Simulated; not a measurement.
# What PBE and B2PLYP cost for BP

BP has 2 atoms, and is taken here with a charge of +1 and with spin multiplicity 2. A run at the B2PLYP/def2-QZVPP level (127 basis functions) finished in 17 s, on 1 thread of an Arm Neoverse V2. Every run below took under a minute.

Neighbour distances: B–P 1.74 Å. Single points, computed with an electronic-structure code. Each one ran with 1 thread of an Arm Neoverse V2.

| Method | Basis | Energy (hartree) | Correlation energy (hartree) | Wall time | Notes |
| --- | --- | --- | --- | --- | --- |
| BLYP | def2-QZVPP (127 functions) | −365.70972 | – | 28 s | unrestricted |
| PBE | def2-QZVPP (127 functions) | −365.50795 | – | 25 s | unrestricted |
| B97M-V | def2-QZVPP (127 functions) | −365.62565 | – | 58 s | unrestricted |
| r²SCAN | def2-QZVPP (127 functions) | −365.66539 | – | 28 s | unrestricted |
| HF | def2-QZVPP (127 functions) | −365.01088 | – | 7.5 s | unrestricted |
| B3LYP | def2-QZVPP (127 functions) | −365.72862 | – | 16 s | unrestricted |
| PBE0 | def2-QZVPP (127 functions) | −365.54073 | – | 14 s | unrestricted |
| ωB97M-V | def2-QZVPP (127 functions) | −365.67386 | – | 42 s | unrestricted |
| B2PLYP | def2-QZVPP (127 functions) | −365.56198 | – | 17 s | 6 frozen orbitals; unrestricted |
| RPA@PBE | 6-31G (22 functions) | −365.05129 | −0.18730 | 4.0 s | 6 frozen orbitals; unrestricted |
| BCCD(T) | 6-31G (22 functions) | −364.99399 | −0.14172 | 1.7 s | 6 frozen orbitals; restricted open-shell |
| CCSDT(Q) | 6-31G (22 functions) | −364.99647 | −0.14419 | 3.8 s | 6 frozen orbitals; restricted open-shell |
| CCSDTQ | 6-31G (22 functions) | −364.99684 | −0.14457 | 17 s | 6 frozen orbitals; restricted open-shell |
| full CI | 6-31G (22 functions) | −364.99686 | – | 7.5 s | 6 frozen orbitals; restricted open-shell |

No ratio to PBE/def2-QZVPP is drawn for the higher levels, because of different settings or searches for a lower state. ⟨S²⟩ of the unrestricted determinant reaches 1.79, against 0.75 for a pure spin state. The T1 diagnostic reaches 0.056, so coupled cluster is less dependable here than usual.

The B2PLYP/def2-QZVPP run was launched with `dft run in.yaml --threads 1 --pin off --events-out ev --progress --plain --max-ram 2393MiB`.

Each time is the wall time of a single run on a shared host, where other jobs can slow it. The program was a development build of December 2026, and later builds may differ in speed. Unless noted, its times include a search for a lower state from other starts. Results belong to these settings; their convergence is not shown here.
